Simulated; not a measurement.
# The cost of calculations on V2MoTe6

The system is a crystal of composition V2MoTe6. A run at the r²SCAN level (9 atoms, 12×12×2 k mesh) took 10 min, on 4 threads of an Arm Neoverse V2.

Cell: 9 atoms, space group P-6m2, edges of 3.586, 3.586 and 25.372 Å, angles of 90°, 90° and 120°, 31.40 Å³ per atom. Single points with forces, stress and populations, run with an electronic-structure code. Settings: spin-polarised. Each one ran with 4 threads of an Arm Neoverse V2.
- PBE (plane waves to 420 eV with PAW; 6×6×1 mesh): 27 s; gap 0.17 eV, pressure 0.0 GPa, largest force 0.024 eV/Å
- r²SCAN (plane waves to 500 eV with PAW; 12×12×2 mesh; also bands on a path, DOS, Bader charges and fields on a grid): 10 min; gap 0.21 eV, pressure −0.3 GPa, largest force 0.202 eV/Å

No ratio is drawn from the two times, since the runs differ in settings.

The r²SCAN run was launched with `dft run input.yaml --threads 4 --pin off --max-ram 8192MiB --backend cpu --events-out ev --progress --plain --runs-dir out`.

Each time is the wall time of a single run on a shared host, where other jobs can slow it. The times of the program are those of a development build of December 2026. With spin, its times can include a search for a lower state. Gaps are read on the k mesh, which can miss the band edges. Some runs may not have reached the lowest state. The results hold for the settings shown, and need not be converged.
